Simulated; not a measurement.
# Timings for Ga35N35F: PBE, HSE06 and more

The system is a supercell of composition Ga35N35F. A run at the HSE06 level (71 atoms, 1×1×1 shifted k mesh) took 67 s, on one NVIDIA H100 GPU and 4 threads of an AMD EPYC 7R13 (Zen 3), building on an earlier run. Every run below took under five minutes.

Cell: 71 atoms, edges of 9.656, 9.656 and 10.487 Å, angles of 90°, 90° and 120°, 11.93 Å³ per atom. Single points with forces, computed with an electronic-structure code. Settings: spin-polarised; total moment held. Each run used one NVIDIA H100 GPU and 4 threads of an AMD EPYC 7R13 (Zen 3).

| Method | Basis | k mesh | Gap (eV) | Largest force (eV/Å) | Net moment (μB) | Wall time | Notes |
| --- | --- | --- | --- | --- | --- | --- | --- |
| PBE | PAW (an earlier set), 420 eV | 2×2×2 shifted | 0.19 | 0.072 | 1.00 | 21 s | started from an earlier run; also populations, field gradients and analysis of states |
| r²SCAN | PAW (an earlier set), 500 eV | 2×2×2 shifted | 0.23 | 0.297 | 1.00 | 11 s |  |
| HSE06 | PAW (an earlier set), 420 eV | 1×1×1 shifted | 0.73 | 0.412 | 1.00 | 67 s | started from an earlier run; also populations, field gradients and analysis of states |

No ratio to PBE is drawn for r²SCAN or HSE06, since the runs differ in settings. At one k point in this cell, the results of HSE06 may be off.

Each time is the wall time of a single run on a host shared with other jobs, which makes it rough. Other jobs may have used the GPU too. The program was a development build of December 2026, and later builds may differ in speed. With spin, its times can include a search for a lower state. Gaps lie between the cell's highest filled and lowest empty level on the k mesh. The 1×1×1 mesh is coarse, and a denser one would cost more. Results belong to these settings; their convergence is not shown here.
